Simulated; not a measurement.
# C3H3FSe: results and run times by method

C3H3FSe has 8 atoms, and is taken here with a charge of −1 and with spin multiplicity 2. A run at the LC-ωPBE/6-31G level (69 basis functions) finished in 1.6 s, on 4 threads of an AMD EPYC 7B13 (Zen 3). Every run below took under ten seconds.

Neighbour distances: C–Se 1.69 Å, C–F 1.37 Å, C–C 1.30 to 1.50 Å, C–H 1.09 to 1.10 Å. Single points, computed with an electronic-structure code. Settings: unrestricted. Hardware for each run: 4 threads of an AMD EPYC 7B13 (Zen 3).

| Method | Basis | Energy (hartree) | Wall time | Notes |
| --- | --- | --- | --- | --- |
| HF | cc-pVTZ-DK (205 functions) | −2643.02993 | 8.5 s | also forces |
| LC-ωPBE | 6-31G (69 functions) | −2616.56072 | 1.6 s |  |

No cost ratio is given, since the runs differ in settings.

The LC-ωPBE/6-31G run was launched with `dft run in.yaml --threads 4 --pin off --events-out ev --progress --plain --max-ram 10444MiB`.

Each time is the wall time of a single run on a host shared with other jobs, which makes it rough. The times of the program are those of a development build of December 2026. Unless noted, its times include a search for a lower state from other starts. The results hold for the settings shown, and need not be converged.
